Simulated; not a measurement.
# C5H3FN2 at 2 levels of theory: results, times and hardware

C5H3FN2 (SMILES C#Cn1cncc1F) has 11 atoms, and is taken here as neutral and with spin multiplicity 1. A run at the r²SCAN-D4/def2-SVP level (127 basis functions) finished in 4.8 s, on 2 threads of an Intel Xeon at 2.5 GHz (Skylake/Cascade Lake). Every run below took under ten seconds.

Neighbour distances: C–F 1.33 Å, C–N 1.30 to 1.37 Å, C–C 1.20 to 1.36 Å, C–H 1.05 to 1.07 Å. Single points, run with an electronic-structure code. Hardware for each run: 2 threads of an Intel Xeon at 2.5 GHz (Skylake/Cascade Lake).
- r²SCAN-D4 (def2-SVP, 127 functions; no search from other starts): 4.8 s; energy −401.05968 hartree, HOMO–LUMO gap 4.85 eV
- HF (STO-3G, 43 functions): 0.73 s; energy −394.15342 hartree

No ratio is drawn from the two times, since the runs differ in settings.

The r²SCAN-D4/def2-SVP run was launched with `dft run input.yaml --threads 2 --pin off --max-ram 5220MiB --events-out events.jsonl --progress --plain --runs-dir runs`.

Times are wall-clock times, each measured once on a shared host, where other jobs can slow it. The program was a development build of December 2026, and later builds may differ in speed. Unless noted, its times include a search for a lower state from other starts. Results belong to these settings; their convergence is not shown here.
